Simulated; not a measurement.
# The cost of calculations on CH6Ge2

CH6Ge2 (SMILES [CH3][Ge][GeH3]) has 9 atoms, and is taken here as neutral and with spin multiplicity 3, which need not be its ground state. A run at the PBE0/def2-TZVPD level (199 basis functions) took 7.5 s, on 2 threads of an Intel Xeon Platinum 8488C (Sapphire Rapids).

Neighbour distances: Ge–Ge 2.44 Å, Ge–C 2.04 Å, Ge–H 1.51 to 1.53 Å, C–H 1.09 Å. Single points, run with an electronic-structure code. Settings: unrestricted. Each one ran with 2 threads of an Intel Xeon Platinum 8488C (Sapphire Rapids).

| Method | Basis | Energy (hartree) | Wall time | Notes |
| --- | --- | --- | --- | --- |
| r²SCAN-D4 | def2-SVP (108 functions) | −4195.06292 | 2.2 s | no search from other starts |
| HF | STO-3G (47 functions) | −4144.36644 | 0.34 s |  |

No cost ratio is given, since the runs differ in settings.

Another geometry was used too. Neighbour distances: Ge–Ge 2.50 Å, Ge–C 2.00 Å, Ge–H 1.54 to 1.55 Å, C–H 1.10 to 1.11 Å. Single point, run with an electronic-structure code. Settings: def2-TZVPD (199 functions); unrestricted. PBE0 took 7.5 s on 2 threads of an Intel Xeon Platinum 8488C (Sapphire Rapids). Result: energy −4195.08202 hartree.

The PBE0/def2-TZVPD run was launched with `dft run input.yaml --threads 2 --pin off --max-ram 4350MiB --events-out events.jsonl --progress --plain --runs-dir runs`.

Each time is the wall time of a single run on a host shared with other jobs, which makes it rough. The program was a development build of December 2026, and later builds may differ in speed. Unless noted, its times include a search for a lower state from other starts. The results hold for the settings shown, and need not be converged.
